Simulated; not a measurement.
How long does CCSD(T) take for C6H21HfN3OSi?

C6H21HfN3OSi has 33 atoms, and is taken here as neutral and with spin multiplicity 1. A run at the CCSD(T)/def2-SVP level (280 basis functions) needed 9.4 s, on one NVIDIA H100 GPU and 11 threads of an AMD EPYC 7R13 (Zen 3).

Neighbour distances include: Hf–O 1.99 Å, Hf–N 2.05 Å, Hf–C 3.01 Å, Si–O 1.65 Å. Single points, computed with an electronic-structure code. Settings: core potential. Each one ran with one NVIDIA H100 GPU and 11 threads of an AMD EPYC 7R13 (Zen 3).

Method     Basis                     Energy (hartree)  Dipole (D)  Wall time  Notes
LDA        def2-TZVPP                −813.21894        1.43        2.9 s      also forces
PBE-D4     def2-TZVPP                −817.93268        1.41        2.9 s      also forces
B97M-V     def2-TZVPP                −818.55340        1.42        4.5 s      also forces
r²SCAN-D4  def2-TZVPP                −818.38700        1.40        3.4 s      also forces
B3LYP-D4   def2-TZVPP                −818.76842        1.30        3.3 s      also forces
PBE0-D4    def2-TZVPP                −817.97634        1.31        3.3 s      also forces
ωB97M-V    def2-TZVPP                −818.32581        1.23        5.2 s      also forces
B2PLYP     def2-TZVPP                −818.02872        –           4.5 s
MP2        def2-TZVPP                −816.84088        –           2.9 s
CCSD(T)    def2-SVP (280 functions)  −815.87781        –           9.4 s

No ratio to PBE-D4/def2-TZVPP is drawn for the higher levels, because of different settings or a GPU on a shared host.

Each time is the wall time of a single run on a shared host, where other jobs can slow it. Other jobs may have used the GPU too. The times of the program are those of a development build of December 2026. Unless noted, its times include a search for a lower state from other starts. The results hold for the settings shown, and need not be converged.
